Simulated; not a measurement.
# What PBE and PBE0 cost for Cr3N3

Cr3N3 has 6 atoms, and is taken here with a charge of +1 and with spin multiplicity 1. A run at the PBE0-D4/def2-TZVP level (228 basis functions) finished in 30 s, on 4 threads of an Intel Xeon Platinum 8581C (Emerald Rapids). Every run below took under a minute.

Neighbour distances: Cr–Cr 2.57 to 2.69 Å, Cr–N 1.71 to 2.16 Å, N–N 1.20 Å. Single points, computed with an electronic-structure code. Settings: def2-TZVP (228 functions); no search from other starts. Each run used 4 threads of an Intel Xeon Platinum 8581C (Emerald Rapids).
- PBE-D4 (started from an earlier run): 4.8 s; energy −3296.53080 hartree
- r²SCAN-D4 (started from an earlier run): 24 s; energy −3297.12815 hartree, HOMO–LUMO gap 0.40 eV
- PBE0-D4: 30 s; energy −3296.36336 hartree, HOMO–LUMO gap 2.57 eV

No ratio to PBE-D4 is drawn for r²SCAN-D4 or PBE0-D4, because of different settings or a start from an earlier run.

The PBE0-D4 run was launched with `dft run in.yaml --threads 4 --pin off --events-out ev --progress --plain --max-ram 4787MiB`.

Each time is the wall time of a single run on a shared host, where other jobs can slow it. The program was a development build of December 2026, and later builds may differ in speed. Results belong to these settings; their convergence is not shown here.
